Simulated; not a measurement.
# How long does HSE06 take for SrHf7HO16?

The system is a supercell of composition SrHf7HO16 with a charge of −1 per cell. A run at the HSE06 level (25 atoms, 1×1×1 shifted k mesh) finished in 21 s, on one NVIDIA H100 GPU and 2 threads of an AMD EPYC 7R13 (Zen 3), building on an earlier run.

Cell: 25 atoms, edges of 7.471, 6.784 and 7.336 Å, angles of 63.8°, 65.7° and 61.7°, 11.36 Å³ per atom. Single points with forces, run with an electronic-structure code. Settings: a 1×1×1 shifted k mesh; no spin polarisation. Each run used one NVIDIA H100 GPU and 2 threads of an AMD EPYC 7R13 (Zen 3).

| Method | Basis | Gap (eV) | Largest force (eV/Å) | Wall time | Notes |
| --- | --- | --- | --- | --- | --- |
| PBE | PAW (an earlier set), 550 eV | 4.57 | 0.018 | 5.0 s |  |
| r²SCAN | PAW (an earlier set), 500 eV | 5.05 | 0.461 | 5.9 s |  |
| HSE06 | PAW (an earlier set), 420 eV | 6.24 | 0.590 | 21 s | started from an earlier run; also populations and analysis of states |

No ratio to PBE is drawn for r²SCAN or HSE06, since the runs differ in settings.

Times are wall-clock times, each measured once on a shared host, where other jobs can slow it. Other jobs may have used the GPU too. The times of the program are those of a development build of December 2026. Gaps lie between the cell's highest filled and lowest empty level on the k mesh. The 1×1×1 mesh is coarse, and a denser one would cost more. The results hold for the settings shown, and need not be converged.
